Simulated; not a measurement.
What r²SCAN and CCSD(T) cost for C4H6O2Si

C4H6O2Si (SMILES OC1=CC=C[SiH]1O) has 13 atoms, and is taken here as neutral and with spin multiplicity 1. A run at the CCSD(T)/def2-SVP level (132 basis functions) finished in 15 s, on 2 threads of an Intel Xeon 6975P-C (Granite Rapids). Every run below took under a minute.

Neighbour distances include: Si–O 1.68 Å, Si–C 1.87 to 1.92 Å, C–O 1.35 Å, C–C 1.37 to 1.48 Å. Single points, computed with an electronic-structure code. Each one ran with 2 threads of an Intel Xeon 6975P-C (Granite Rapids).

Method   Basis                       Energy (hartree)  Correlation energy (hartree)  Wall time  Notes
MP2      def2-TZVPP (312 functions)  −594.98730        −1.22266                      9.0 s      11 frozen orbitals
CCSD(T)  def2-SVP (132 functions)    −594.36303        −1.06582                      15 s       11 frozen orbitals

No ratio is drawn from the two times, since the runs differ in settings.

Another geometry was used too. Neighbour distances include: Si–O 1.63 Å, Si–C 1.89 to 1.91 Å, C–O 1.36 Å, C–C 1.34 to 1.45 Å. Single point, run with an electronic-structure code. Settings: def2-SVP (132 functions); no search from other starts. r²SCAN-D4 took 2.1 s on 2 threads of an Intel Xeon 6975P-C (Granite Rapids). Result: energy −595.46189 hartree, HOMO–LUMO gap 2.94 eV.

The CCSD(T)/def2-SVP run was launched with:
    dft run input.yaml --threads 2 --pin off --max-ram 5220MiB --events-out events.jsonl --progress --plain --runs-dir runs

Each time is the wall time of a single run on a host shared with other jobs, which makes it rough. The times of the program are those of a development build of December 2026. Unless noted, its times include a search for a lower state from other starts. Results belong to these settings; their convergence is not shown here.
